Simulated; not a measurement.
# The cost of calculations on C2H11GeNSi

C2H11GeNSi (SMILES CC[NH][GeH2][SiH3]) has 16 atoms, and is taken here as neutral and with spin multiplicity 1. A run at the r²SCAN-D4/def2-SVP level (147 basis functions) needed 2.2 s, on 4 threads of an Arm Neoverse V1. Every run below took under ten seconds.

Neighbour distances include: Ge–Si 2.35 Å, Ge–N 1.83 Å, C–N 1.45 Å, C–C 1.52 Å. Single points, run with an electronic-structure code. Hardware for each run: 4 threads of an Arm Neoverse V1.
- r²SCAN-D4 (def2-SVP, 147 functions; no search from other starts): 2.2 s; energy −2503.49982 hartree
- HF (STO-3G, 53 functions): 0.24 s; energy −2472.35774 hartree

No ratio is drawn from the two times, since the runs differ in settings.

The r²SCAN-D4/def2-SVP run was launched with `dft run input.yaml --threads 4 --pin off --max-ram 7830MiB --events-out events.jsonl --progress --plain --runs-dir runs`.

Each time is the wall time of a single run on a host shared with other jobs, which makes it rough. The times of the program are those of a development build of December 2026. Unless noted, its times include a search for a lower state from other starts. Results belong to these settings; their convergence is not shown here.
